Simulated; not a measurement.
The cost of calculations on C5H7BrF2

C5H7BrF2 (SMILES CC(=CBr)CC(F)F) has 15 atoms, and is taken here as neutral and with spin multiplicity 1. A run at the CCSD(T)/def2-SVP level (165 basis functions) needed 70 s, on 4 threads of an Arm Neoverse V2. Every run below took under five minutes.

Neighbour distances: C–Br 1.88 Å, C–F 1.35 to 1.36 Å, C–C 1.34 to 1.51 Å, C–H 1.09 to 1.10 Å. Single points, computed with an electronic-structure code. Hardware for each run: 4 threads of an Arm Neoverse V2.

Method   Basis                       Energy (hartree)  Correlation energy (hartree)  Wall time  Notes
MP2      def2-TZVPP (363 functions)  −2966.45956       −1.60419                      11 s       16 frozen orbitals
CCSD(T)  def2-SVP (165 functions)    −2965.44950       −1.37272                      70 s       16 frozen orbitals

No ratio is drawn from the two times, since the runs differ in settings.

Another geometry was used too. Neighbour distances: C–Br 1.89 Å, C–F 1.35 to 1.36 Å, C–C 1.33 to 1.53 Å, C–H 1.08 to 1.10 Å. Single point, run with an electronic-structure code. Settings: def2-SVP (165 functions); no search from other starts. r²SCAN-D4 took 2.4 s on 4 threads of an Arm Neoverse V2. Result: energy −2967.75587 hartree.

The CCSD(T)/def2-SVP run was launched with:
    dft run input.yaml --threads 4 --pin off --max-ram 7830MiB --events-out events.jsonl --progress --plain --runs-dir runs

Times are wall-clock times, each measured once on a shared host, where other jobs can slow it. The times of the program are those of a development build of December 2026. Unless noted, its times include a search for a lower state from other starts. The results hold for the settings shown, and need not be converged.
